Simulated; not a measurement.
C2H4AlGe: results and run times by method

C2H4AlGe (SMILES [AlH2][CH][CH][Ge]) has 8 atoms, and is taken here as neutral and with spin multiplicity 2. A run at the r²SCAN-D4/def2-SVP level (98 basis functions) finished in 6.6 s, on 2 threads of an Intel Xeon at 2.5 GHz (Skylake/Cascade Lake). Every run below took under ten seconds.

Neighbour distances include: Ge–C 1.91 Å, Al–C 1.96 Å, C–C 1.38 Å, Al–H 1.56 Å. Single points, computed with an electronic-structure code. Settings: unrestricted. Each one ran with 2 threads of an Intel Xeon at 2.5 GHz (Skylake/Cascade Lake).

Method     Basis                    Energy (hartree)  Wall time  Notes
r²SCAN-D4  def2-SVP (98 functions)  −2397.46953       6.6 s      no search from other starts
HF         STO-3G (41 functions)    −2367.79064       4.8 s

No ratio is drawn from the two times, since the runs differ in settings. ⟨S²⟩ of the unrestricted determinant reaches 1.10, against 0.75 for a pure spin state.

The r²SCAN-D4/def2-SVP run was launched with:
    dft run input.yaml --threads 2 --pin off --max-ram 4350MiB --events-out events.jsonl --progress --plain --runs-dir runs

Each time is the wall time of a single run on a shared host, where other jobs can slow it. The times of the program are those of a development build of December 2026. Unless noted, its times include a search for a lower state from other starts. Results belong to these settings; their convergence is not shown here.
